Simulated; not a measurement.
Timings for C2H8GaNSi: PBE, CCSD(T) and more

C2H8GaNSi (SMILES C=[CH][Ga]([NH2])[SiH3]) has 13 atoms, and is taken here as neutral and with spin multiplicity 1. A run at the CCSD(T)/def2-TZVPP level (295 basis functions) finished in 4.4 s, on one NVIDIA H100 GPU and 2 threads of an AMD EPYC 7R13 (Zen 3). Every run below took under ten seconds.

Neighbour distances include: Ga–Si 2.40 Å, Ga–N 1.82 Å, Ga–C 1.95 Å, C–C 1.33 Å. Single points, run with an electronic-structure code. Hardware for each run: one NVIDIA H100 GPU and 2 threads of an AMD EPYC 7R13 (Zen 3).

Method     Basis                       Energy (hartree)  Correlation energy (hartree)  HOMO–LUMO gap (eV)  Dipole (D)  Wall time  Notes
PBE-D4     def2-TZVPP (295 functions)  −2349.56832       –                             3.96                1.30        2.3 s      also forces
r²SCAN-D4  def2-TZVPP (295 functions)  −2350.06658       –                             4.36                1.22        2.1 s      also forces
B3LYP-D4   def2-TZVPP (295 functions)  −2350.28213       –                             5.60                1.18        2.0 s      also forces
PBE0-D4    def2-TZVPP (295 functions)  −2349.65059       –                             6.05                –           1.5 s
ωB97X-V    def2-TZVPP (295 functions)  −2349.91914       –                             10.42               –           2.7 s
B2PLYP     def2-TZVPP (295 functions)  −2349.57807       –                             –                   –           2.1 s      17 frozen orbitals
MP2        def2-QZVPP (570 functions)  −2348.33235       −1.19028                      –                   –           5.5 s      17 frozen orbitals
CCSD(T)    def2-TZVPP (295 functions)  −2348.06852       −0.98183                      –                   –           4.4 s      17 frozen orbitals

No ratio to PBE-D4/def2-TZVPP is drawn for the higher levels, because of different settings or a GPU on a shared host.

The CCSD(T)/def2-TZVPP run was launched with:
    dft run in.yaml --threads 2 --pin off --events-out ev --progress --plain --max-ram 22528MiB --backend cuda --devices 0, --max-vram 18GiB

Times are wall-clock times, each measured once on a shared host, where other jobs can slow it. Other jobs may have used the GPU too. The times of the program are those of a development build of December 2026. Unless noted, its times include a search for a lower state from other starts. The results hold for the settings shown, and need not be converged.
